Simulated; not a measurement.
# What r²SCAN and MP2 cost for Si4NH11

Si4NH11 (SMILES N[SiH]([SiH3])[SiH2][SiH3]) has 16 atoms, and is taken here as neutral and with spin multiplicity 1. A run at the MP2/def2-TZVPP level (353 basis functions) needed 17 s, on 2 threads of an Intel Xeon Platinum 8259CL (Cascade Lake).

Neighbour distances: Si–Si 2.35 to 2.36 Å, Si–N 1.74 Å, Si–H 1.50 Å, N–H 1.02 Å. Single points, computed with an electronic-structure code. Each one ran with 2 threads of an Intel Xeon Platinum 8259CL (Cascade Lake).

| Method | Basis | Energy (hartree) | Correlation energy (hartree) | Wall time | Notes |
| --- | --- | --- | --- | --- | --- |
| MP2 | def2-TZVPP (353 functions) | −1217.39069 | −0.72447 | 17 s | 21 frozen orbitals |
| CCSD(T) | def2-SVP (141 functions) | −1216.87455 | −0.69018 | 22 s | 21 frozen orbitals |

No ratio is drawn from the two times, since the runs differ in settings.

Neighbour distances at the start: Si–Si 2.29 to 2.30 Å, Si–N 1.64 Å, Si–H 1.43 to 1.60 Å, N–H 1.04 to 1.06 Å. Geometry optimisation, run with an electronic-structure code. Settings: 6-31G (83 functions); no search from other starts. B3LYP took 3.9 min on 1 thread of an Intel Xeon Platinum 8259CL (Cascade Lake). Result: energy −1219.23176 hartree, dipole 1.33 D.

Another geometry was used too. Neighbour distances: Si–Si 2.31 to 2.34 Å, Si–N 1.74 Å, Si–H 1.46 to 1.48 Å, N–H 1.01 Å. Single point, computed with an electronic-structure code. Settings: def2-SVP (141 functions); no search from other starts. r²SCAN-D4 took 4.8 s on 2 threads of an Intel Xeon Platinum 8259CL (Cascade Lake). Result: energy −1218.79301 hartree, HOMO–LUMO gap 4.74 eV.

The MP2/def2-TZVPP run was launched with `dft run input.yaml --threads 2 --pin off --max-ram 5220MiB --events-out events.jsonl --progress --plain --runs-dir runs`.

Times are wall-clock times, each measured once on a shared host, where other jobs can slow it. The times of the program are those of a development build of December 2026. Unless noted, its times include a search for a lower state from other starts. The results hold for the settings shown, and need not be converged.
